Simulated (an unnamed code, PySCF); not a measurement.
CH5B: results and run times by method

CH5B has 7 atoms, and is taken here as neutral and with spin multiplicity 3, which need not be its ground state. A run at the CCSD(T)/ma-def2-TZVP level (100 basis functions) took 2.3 min in PySCF, on 1 thread of an Arm Neoverse V1.

Neighbour distances: B–C 1.62 Å, C–H 1.11 Å, B–H 1.23 Å. Single points, run with PySCF 2.14.0 (with in-house routines). Settings: ma-def2-TZVP (100 functions); unrestricted. Each one ran with 1 thread of an Arm Neoverse V1.

Method        Energy (hartree)  Correlation energy (hartree)  Dipole (D)  Wall time  Notes
HF            −65.26785         –                             0.73        0.80 s     density fitting
B3LYP-D3(BJ)  −65.78939         –                             0.50        2.5 s      density fitting
MP2           −65.54027         −0.27240                      –           2.8 s      2 frozen orbitals
CCSD(T)       −65.58729         −0.31943                      –           2.3 min    2 frozen orbitals

No ratio to HF is drawn for B3LYP-D3(BJ), MP2 or CCSD(T), because of different settings or a very short run. MP2 gives 85 % of the correlation energy of CCSD(T).

Another geometry was used too. Neighbour distances: B–C 1.55 Å, C–H 1.09 to 1.11 Å, B–H 1.20 Å. Single points, run with the unnamed code. Settings: def2-TZVP (92 functions); unrestricted; no search from other starts. Each one ran with 4 threads of an Arm Neoverse V2.

Method     Energy (hartree)  Notes
PBE-D4     −65.66797         started from an earlier run
r²SCAN-D4  −65.72782         started from an earlier run
PBE0-D4    −65.67813

No ratio to PBE-D4 is drawn for r²SCAN-D4 or PBE0-D4, because of different settings or a start from an earlier run.

The PBE0-D4/def2-TZVP run was launched with:
    dft run in.yaml --threads 4 --pin off --events-out ev --progress --plain --max-ram 3916MiB

Each time is the wall time of a single run on a shared host, where other jobs can slow it. The unnamed code was a development build of December 2026. Results belong to these settings; their convergence is not shown here.
